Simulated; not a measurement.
# C2H7FSi2 at 11 levels of theory: results, times and hardware

C2H7FSi2 (SMILES FC([SiH3])=C[SiH3]) has 12 atoms, and is taken here as neutral and with spin multiplicity 1. A run at the CCSD(T)/def2-TZVPP level (275 basis functions) needed 2.9 min, on 4 threads of an Arm Neoverse V2. Every run below took under five minutes.

Neighbour distances include: Si–C 1.86 to 1.88 Å, C–F 1.36 Å, C–C 1.33 Å, Si–H 1.48 to 1.49 Å. Single points, computed with an electronic-structure code. Each run used 4 threads of an Arm Neoverse V2.

| Method | Basis | Energy (hartree) | Correlation energy (hartree) | HOMO–LUMO gap (eV) | Dipole (D) | Wall time | Notes |
| --- | --- | --- | --- | --- | --- | --- | --- |
| LDA | def2-TZVPP (275 functions) | −755.57818 | – | 4.59 | – | 1.2 s |  |
| BLYP-D4 | def2-TZVPP (275 functions) | −759.26802 | – | 4.66 | – | 2.2 s |  |
| B97M-V | def2-TZVPP (275 functions) | −759.12014 | – | 5.07 | – | 8.5 s |  |
| r²SCAN-D4 | def2-TZVPP (275 functions) | −759.16004 | – | 5.04 | 0.64 | 5.5 s | also forces |
| CAM-B3LYP-D4 | def2-TZVPP (275 functions) | −759.25527 | – | 9.19 | – | 3.6 s |  |
| HSE06-D4 | def2-TZVPP (275 functions) | −758.84566 | – | 5.97 | – | 3.5 s |  |
| PBE0-D4 | def2-TZVPP (275 functions) | −758.86852 | – | 6.75 | – | 3.1 s |  |
| B2PLYP | def2-TZVPP (275 functions) | −758.93179 | – | – | – | 5.5 s | 13 frozen orbitals |
| MP2 | x2c-TZVPPall (275 functions) | −759.31330 | −0.81913 | – | – | 9.5 s | 13 frozen orbitals; also forces |
| RPA@PBE | def2-TZVPP (275 functions) | −758.51100 | −1.40855 | – | – | 6.0 s | 13 frozen orbitals |
| CCSD(T) | def2-TZVPP (275 functions) | −758.08253 | −0.90840 | – | – | 2.9 min | 13 frozen orbitals |

With matching settings and hardware, B2PLYP/def2-TZVPP took about 4.4 times as long as LDA/def2-TZVPP, RPA@PBE/def2-TZVPP about 4.8 times and CCSD(T)/def2-TZVPP about 140 times. No ratio to LDA/def2-TZVPP is drawn for r²SCAN-D4/def2-TZVPP or MP2/x2c-TZVPPall, since the runs differ in settings.

The CCSD(T)/def2-TZVPP run was launched with `dft run in.yaml --threads 4 --pin off --events-out ev --progress --plain --max-ram 10444MiB`.

Each time is the wall time of a single run on a shared host, where other jobs can slow it. The program was a development build of December 2026, and later builds may differ in speed. Unless noted, its times include a search for a lower state from other starts. The results hold for the settings shown, and need not be converged.
